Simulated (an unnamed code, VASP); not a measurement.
What r²SCAN cost for BeTeO4

The system is a crystal of composition BeTeO4. A relaxation of cell and atoms at the r²SCAN+rVV10 level (6 atoms, 6×6×6 k mesh) finished in 23 min in VASP, with 1 MPI rank on a virtual AMD Turin.

Starting cell: 6 atoms, space group P4/mmm, edges of 3.407, 3.407 and 4.812 Å, angles of 90°, 9.31 Å³ per atom. Relaxation of cell and atoms, run with VASP 6.6.1. Settings: plane waves to 660 eV with PAW (Be, O, Te); a 6×6×6 k mesh; no spin polarisation. r²SCAN+rVV10 took 23 min with 1 MPI rank on a virtual AMD Turin. Result: relaxed volume 9.11 Å³/atom, no gap.

The time of r²SCAN+rVV10 includes a first relaxation with PBE, which took 3.9 min. A busy host probably lengthened the run of r²SCAN+rVV10.

Starting cell: 6 atoms, edges of 3.471, 3.424 and 4.826 Å, angles of 89°, 89.2° and 89.6°, 9.56 Å³ per atom. Relaxation of cell and atoms, computed with the unnamed code. Further output: fields on a grid. Settings: plane waves to 420 eV with PAW; a 6×6×4 k mesh; no spin polarisation; PBEsol. Result: relaxed volume 9.53 Å³/atom, gap 0.88 eV.

Each step of the r²SCAN+rVV10 run was launched with:
    mpirun -np 1 vasp_std > vasp.out

Times are wall-clock times, each measured once on a shared host, where other jobs can slow it. Gaps are read on the k mesh, which can miss the band edges. The results hold for the settings shown, and need not be converged.
